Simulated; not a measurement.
# How long does CCSD(T) take for GaSiH4SOF?

GaSiH4SOF has 9 atoms, and is taken here as neutral and with spin multiplicity 1. A run at the CCSD(T)/def2-TZVPP level (250 basis functions) took 54 s, on 4 threads of an Intel Xeon 6975P-C (Granite Rapids).

Neighbour distances include: Ga–S 2.65 Å, Ga–Si 2.81 Å, Ga–O 1.88 Å, Si–S 2.21 Å. Single points, computed with an electronic-structure code. Each one ran with 4 threads of an Intel Xeon 6975P-C (Granite Rapids).

| Method | Basis | Energy (hartree) | Correlation energy (hartree) | HOMO–LUMO gap (eV) | Dipole (D) | Wall time | Notes |
| --- | --- | --- | --- | --- | --- | --- | --- |
| LDA | def2-TZVPP (250 functions) | −2783.54445 | – | 5.52 | – | 0.80 s |  |
| BLYP-D4 | def2-TZVPP (250 functions) | −2790.34581 | – | 5.68 | – | 1.3 s |  |
| B97M-V | def2-TZVPP (250 functions) | −2789.69083 | – | 6.28 | – | 4.3 s |  |
| r²SCAN-D4 | def2-TZVPP (250 functions) | −2790.15467 | – | 6.37 | 2.15 | 2.8 s | also forces |
| HSE06-D4 | def2-TZVPP (250 functions) | −2789.58163 | – | 7.09 | – | 2.4 s |  |
| LC-ωPBE | def2-TZVPP (250 functions) | −2789.73631 | – | 12.68 | – | 1.8 s |  |
| PBE0-D4 | def2-TZVPP (250 functions) | −2789.60402 | – | 7.86 | – | 2.1 s |  |
| PBE-QIDH | def2-TZVPP (250 functions) | −2789.07457 | – | – | – | 3.6 s | 21 frozen orbitals |
| MP2 | def2-QZVPP (463 functions) | −2788.02994 | −1.33261 | – | – | 14 s | 21 frozen orbitals |
| RPA@PBE | def2-TZVPP (250 functions) | −2788.14856 | −1.61211 | – | – | 2.9 s | 21 frozen orbitals |
| CCSD(T) | def2-TZVPP (250 functions) | −2787.71076 | −1.08339 | – | – | 54 s | 21 frozen orbitals |

On like hardware and at like settings, PBE-QIDH/def2-TZVPP took about 2.7 times as long as BLYP-D4/def2-TZVPP, RPA@PBE/def2-TZVPP about 2.2 times and CCSD(T)/def2-TZVPP about 42 times. No ratio to BLYP-D4/def2-TZVPP is drawn for r²SCAN-D4/def2-TZVPP or MP2/def2-QZVPP, since the runs differ in settings.

The CCSD(T)/def2-TZVPP run was launched with `dft run in.yaml --threads 4 --pin off --events-out ev --progress --plain --max-ram 10444MiB`.

Times are wall-clock times, each measured once on a shared host, where other jobs can slow it. The program was a development build of December 2026, and later builds may differ in speed. Unless noted, its times include a search for a lower state from other starts. Results belong to these settings; their convergence is not shown here.
